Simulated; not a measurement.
# CH2CuLiOSi at 2 levels of theory: results, times and hardware

CH2CuLiOSi has 7 atoms, and is taken here as neutral and with spin multiplicity 1. A run at the r²SCAN-D4/def2-SVP level (96 basis functions) finished in 7.5 s, on 1 thread of an Intel Xeon at 2.5 GHz (Skylake/Cascade Lake). Every run below took under a minute.

Neighbour distances include: Cu–C 1.96 Å, Li–Cu 2.51 Å, Si–O 1.52 Å, Si–C 1.93 Å. Single points, run with an electronic-structure code. Hardware for each run: 1 thread of an Intel Xeon at 2.5 GHz (Skylake/Cascade Lake).
- r²SCAN-D4 (def2-SVP, 96 functions; no search from other starts): 7.5 s; energy −2051.51274 hartree
- HF (STO-3G, 44 functions): 13 s; energy −2025.57407 hartree

No cost ratio is given, since the runs differ in settings.

The r²SCAN-D4/def2-SVP run was launched with `dft run input.yaml --threads 1 --pin off --max-ram 2610MiB --events-out events.jsonl --progress --plain --runs-dir runs`.

Times are wall-clock times, each measured once on a host shared with other jobs, which makes it rough. The times of the program are those of a development build of December 2026. Unless noted, its times include a search for a lower state from other starts. Results belong to these settings; their convergence is not shown here.
